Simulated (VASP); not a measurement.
# Timings for BaB12H12: PBE, r²SCAN and more

The system is a periodic cell of composition BaB12H12. A run at the r²SCAN level (50 atoms, 5×5×3 k mesh) finished in 48 min in VASP, with 1 MPI rank on an AMD EPYC (Zen 5).

Cell: 50 atoms, space group P31c, edges of 7.305, 7.305 and 11.810 Å, angles of 90°, 90° and 120°, 10.92 Å³ per atom. Single points with forces, stress and field gradients, computed with VASP 6.6.1. Settings: a 5×5×3 k mesh; no spin polarisation.
- PBE (plane waves to 520 eV with PAW (B, Ba_sv, H)): 23 min with 1 MPI rank on an Intel Xeon Platinum 8259CL (Cascade Lake); gap 5.91 eV, pressure 0.8 GPa, largest force 0.141 eV/Å
- revPBE (plane waves to 420 eV with PAW (B, Ba_sv, H)): 12 min with 1 MPI rank on an Intel Xeon Platinum 8488C (Sapphire Rapids); gap 6.02 eV, pressure 2.0 GPa, largest force 0.132 eV/Å
- r²SCAN (plane waves to 520 eV with PAW (B, Ba_sv, H)): 48 min with 1 MPI rank on an AMD EPYC (Zen 5); gap 6.29 eV, pressure −0.1 GPa, largest force 0.021 eV/Å

No ratio to PBE is drawn for r²SCAN, since the runs differ in hardware. The gap is 0.38 eV wider with r²SCAN than with PBE. The time of r²SCAN includes a first step with PBE, which took 12 min.

Each step of the r²SCAN run was launched with `mpirun -np 1 vasp_std > vasp.out`.

Times are wall-clock times, each measured once on a host shared with other jobs, which makes it rough. Gaps are read on the k mesh, which can miss the band edges. Results belong to these settings; their convergence is not shown here.
